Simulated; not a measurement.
# Timings for C2H8SeSi: CAM-B3LYP and r²SCANh

C2H8SeSi (SMILES CC[Se][SiH3]) has 12 atoms, and is taken here as neutral and with spin multiplicity 3, which need not be its ground state. A run at the r²SCANh-D3(BJ)/ANO-RCC-VTZP level (249 basis functions) took 33 s, on 4 threads of an Arm Neoverse V1. Every run below took under a minute.

Neighbour distances include: Si–Se 2.27 Å, C–Se 1.97 Å, C–C 1.51 Å, Si–H 1.48 to 1.49 Å. Single points with forces, run with an electronic-structure code. Settings: unrestricted. Each one ran with 4 threads of an Arm Neoverse V1.

| Method | Basis | Energy (hartree) | Dipole (D) | Wall time |
| --- | --- | --- | --- | --- |
| CAM-B3LYP-D3(BJ) | def2-TZVPD (246 functions) | −2772.04237 | 0.79 | 23 s |
| r²SCANh-D3(BJ) | ANO-RCC-VTZP (249 functions) | −2800.84197 | 0.74 | 33 s |

No ratio is drawn from the two times, since the runs differ in settings.

The r²SCANh-D3(BJ)/ANO-RCC-VTZP run was launched with `dft run in.yaml --threads 4 --pin off --events-out ev --progress --plain --max-ram 10444MiB`.

Each time is the wall time of a single run on a host shared with other jobs, which makes it rough. The program was a development build of December 2026, and later builds may differ in speed. Unless noted, its times include a search for a lower state from other starts. Results belong to these settings; their convergence is not shown here.
